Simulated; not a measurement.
# How long does HSE06 take for Ga15PN16?

The system is a supercell of composition Ga15PN16 with a charge of +1 per cell. A run at the HSE06 level (32 atoms, 1×1×1 shifted k mesh) finished in 2.1 min, on 8 threads of an Arm Neoverse V1, building on an earlier run.

Cell: 32 atoms, edges of 6.437, 6.437 and 10.487 Å, angles of 90°, 90° and 120°, 11.76 Å³ per atom. Single points with forces, computed with an electronic-structure code. Settings: a 1×1×1 shifted k mesh; spin-polarised; total moment held. Each run used 8 threads of an Arm Neoverse V1.

| Method | Basis | Gap (eV) | Largest force (eV/Å) | Net moment (μB) | Wall time | Notes |
| --- | --- | --- | --- | --- | --- | --- |
| LDA | PAW (an earlier set), 420 eV | 0.59 | 0.148 | 1.00 | 12 s |  |
| PBE | PAW (an earlier set), 550 eV | 0.78 | 0.030 | 1.00 | 15 s |  |
| r²SCAN | PAW (an earlier set), 500 eV | 1.36 | 0.339 | 1.00 | 23 s |  |
| HSE06 | PAW (an earlier set), 420 eV | 2.16 | 0.388 | 1.00 | 2.1 min | started from an earlier run; also populations, field gradients and analysis of states |

No ratio to PBE is drawn for r²SCAN or HSE06, since the runs differ in settings. The gap is 1.57 eV wider with HSE06 than with LDA. At one k point in this cell, the results of HSE06 may be off.

The HSE06 run was launched with `dft run input.yaml --threads 8 --pin off --max-ram 19783MiB --backend cpu --events-out ev --progress --plain --runs-dir out`.

Times are wall-clock times, each measured once on a host shared with other jobs, which makes it rough. The times of the program are those of a development build of December 2026. With spin, its times can include a search for a lower state. Gaps lie between the cell's highest filled and lowest empty level on the k mesh. The 1×1×1 mesh is coarse, and a denser one would cost more. The results hold for the settings shown, and need not be converged.
